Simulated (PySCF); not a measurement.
# CH4BrN at 2 levels of theory: results, times and hardware

CH4BrN (SMILES Br.C=N) has 7 atoms, and is taken here as neutral and with spin multiplicity 1. An NMR calculation at the PBE0/pcSseg-2 level (191 basis functions) needed 33 s in PySCF, on 1 thread of an Arm Neoverse N1. Every run below took under a minute.

Neighbour distances: C–N 1.26 Å, Br–H 1.55 Å, N–H 1.02 Å, C–H 1.09 Å. No bond of normal length joins HBr and CH3N, which come within 1.49 Å. TDDFT calculation with polarisability, computed with PySCF 2.14.0 (with in-house routines). Settings: def2-TZVPD (167 functions); density fitting. CAM-B3LYP (6 singlets and 2 triplets) took 29 s on 1 thread of an Arm Neoverse N1. Result: lowest singlet excitation 4.85 eV, HOMO–LUMO gap 7.83 eV.

The geometry is the same as above. NMR calculation with field gradients, run with PySCF 2.14.0 (with in-house routines). Settings: pcSseg-2 (191 functions); density fitting. PBE0 took 33 s on 1 thread of an Arm Neoverse N1. Result: mean C shielding 8.7 ppm, mean H shielding 20.60 ppm, HOMO–LUMO gap 5.25 eV.

Times are wall-clock times, each measured once on a host shared with other jobs, which makes it rough. The results hold for the settings shown, and need not be converged.
